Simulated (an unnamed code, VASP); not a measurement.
# Timings for CsSnI3: r²SCAN

The system is a crystal of composition CsSnI3. A relaxation of cell and atoms at the r²SCAN+rVV10 level (10 atoms, 6×6×6 k mesh) took 2.7 min in the unnamed code, on 4 threads of an Arm Neoverse V2.

Starting cell: 10 atoms, space group P6_3/mmc, edges of 8.351, 8.351 and 7.482 Å, angles of 90°, 90° and 120°, 45.19 Å³ per atom. Relaxation of cell and atoms, computed with the unnamed code. Further output: fields on a grid. Settings: plane waves to 500 eV with PAW; a 6×6×6 k mesh; no spin polarisation. r²SCAN+rVV10 took 2.7 min on 4 threads of an Arm Neoverse V2. Result: relaxed volume 45.60 Å³/atom, gap 1.53 eV.

The cell is the same as at the start above. Single point with forces and stress, computed with VASP 6.6.1. Settings: plane waves to 520 eV with PAW (Cs_sv, I, Sn_d); a 6×6×6 k mesh; no spin polarisation; PBEsol. Result: gap 1.32 eV, pressure 0.0 GPa.

The r²SCAN+rVV10 run was launched with `dft run input.yaml --threads 4 --pin off --max-ram 4608MiB --backend cpu --events-out ev --progress --plain --runs-dir out`.

Times are wall-clock times, each measured once on a shared host, where other jobs can slow it. The unnamed code was a development build of December 2026, and later builds may differ in speed. Gaps are read on the k mesh, which can miss the band edges. Results belong to these settings; their convergence is not shown here.
